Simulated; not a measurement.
# How long does HSE06 take for HfSiO4?

The system is a crystal of composition HfSiO4. A run at the HSE06 level (12 atoms, 4×4×4 k mesh) needed 87 s, on one NVIDIA H100 GPU and 2 threads of an AMD EPYC 7R13 (Zen 3).

Cell: 12 atoms, space group P2_1, edges of 4.601, 5.092 and 5.295 Å, angles of 90°, 87.7° and 90°, 10.33 Å³ per atom. Single points with forces, stress and bands on a path, computed with an electronic-structure code. Settings: no spin polarisation. Hardware for each run: one NVIDIA H100 GPU and 2 threads of an AMD EPYC 7R13 (Zen 3).
- PBE (plane waves to 420 eV with PAW; 6×6×6 mesh): 16 s; gap 3.65 eV, pressure 6.6 GPa, largest force 0.205 eV/Å
- r²SCAN (plane waves to 500 eV with PAW; 6×6×6 mesh; also fields on a grid): 6.9 s; gap 4.18 eV, pressure 0.0 GPa, largest force 0.002 eV/Å
- HSE06 (plane waves to 420 eV with PAW; 4×4×4 mesh): 87 s; gap 5.32 eV, pressure −0.4 GPa, largest force 0.099 eV/Å
- PBE0 (plane waves to 420 eV with PAW; 4×4×4 mesh; also fields on a grid): 2.4 min; gap 6.08 eV, pressure −0.4 GPa, largest force 0.101 eV/Å

No ratio to PBE is drawn for r²SCAN, HSE06 or PBE0, since the runs differ in settings.

Starting cell: 12 atoms, space group P2_1, edges of 4.646, 5.151 and 5.346 Å, angles of 90°, 87.5° and 90°, 10.65 Å³ per atom. Relaxation of cell and atoms, computed with an electronic-structure code. Settings: plane waves to 500 eV with PAW; a 6×4×4 k mesh; no spin polarisation. r²SCAN took 29 s on one NVIDIA H100 GPU and 2 threads of an AMD EPYC 7R13 (Zen 3). Result: relaxed volume 10.33 Å³/atom, gap 4.18 eV.

Times are wall-clock times, each measured once on a shared host, where other jobs can slow it. Other jobs may have used the GPU too. The times of the program are those of a development build of December 2026. Gaps are read on the k mesh, which can miss the band edges. The results hold for the settings shown, and need not be converged.
